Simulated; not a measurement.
# Si12O22: results and run times by method

The system is a supercell of composition Si12O22 with a charge of +2 per cell. A run at the HSE06 level (34 atoms, 1×1×1 shifted k mesh) finished in 16 s, on 8 threads of an Intel Xeon Platinum 8259CL (Cascade Lake), building on an earlier run. Every run below took under a minute.

Cell: 34 atoms, edges of 7.454, 7.454 and 10.042 Å, angles of 70.3°, 70.3° and 71.4°, 14.15 Å³ per atom. Single points with forces, computed with an electronic-structure code. Settings: a 1×1×1 shifted k mesh; no spin polarisation. Hardware for each run: 8 threads of an Intel Xeon Platinum 8259CL (Cascade Lake).
- PBE (plane waves to 550 eV with PAW (an earlier set)): 2.7 s; gap 3.73 eV, largest force 0.028 eV/Å
- r²SCAN (plane waves to 500 eV with PAW (an earlier set)): 4.3 s; gap 4.20 eV, largest force 0.464 eV/Å
- HSE06 (plane waves to 420 eV with PAW (an earlier set); started from an earlier run; also populations and analysis of states): 16 s; gap 5.40 eV, largest force 0.629 eV/Å

No ratio to PBE is drawn for r²SCAN or HSE06, since the runs differ in settings.

The HSE06 run was launched with `dft run input.yaml --threads 8 --pin off --max-ram 18841MiB --backend cpu --events-out ev --progress --plain --runs-dir out`.

Each time is the wall time of a single run on a host shared with other jobs, which makes it rough. The program was a development build of December 2026, and later builds may differ in speed. Gaps lie between the cell's highest filled and lowest empty level on the k mesh. The 1×1×1 mesh is coarse, and a denser one would cost more. Results belong to these settings; their convergence is not shown here.
